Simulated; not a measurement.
The cost of calculations on C4H5GeN

C4H5GeN (SMILES N#CCC#[C][GeH3]) has 11 atoms, and is taken here as neutral and with spin multiplicity 3, which need not be its ground state. A run at the PBE0/def2-SVPD level (178 basis functions) needed 87 s, on 2 threads of an Arm Neoverse V2. Every run below took under five minutes.

Neighbour distances include: Ge–C 1.90 Å, C–N 1.16 Å, C–C 1.22 to 1.46 Å, Ge–H 1.53 to 1.54 Å. Single point, run with an electronic-structure code. Settings: def2-SVPD (178 functions); unrestricted. PBE0 took 87 s on 2 threads of an Arm Neoverse V2. Result: energy −2285.98065 hartree.

Another geometry was used too. Neighbour distances include: Ge–C 1.89 Å, C–N 1.14 Å, C–C 1.20 to 1.45 Å, Ge–H 1.49 Å. Single point, computed with an electronic-structure code. Settings: def2-SVP (127 functions); unrestricted; no search from other starts. r²SCAN-D4 took 13 s on 2 threads of an Arm Neoverse V2. Result: energy −2286.34988 hartree.

The PBE0/def2-SVPD run was launched with:
    dft run input.yaml --threads 2 --pin off --max-ram 5220MiB --events-out events.jsonl --progress --plain --runs-dir runs

Times are wall-clock times, each measured once on a host shared with other jobs, which makes it rough. The program was a development build of December 2026, and later builds may differ in speed. Unless noted, its times include a search for a lower state from other starts. The results hold for the settings shown, and need not be converged.
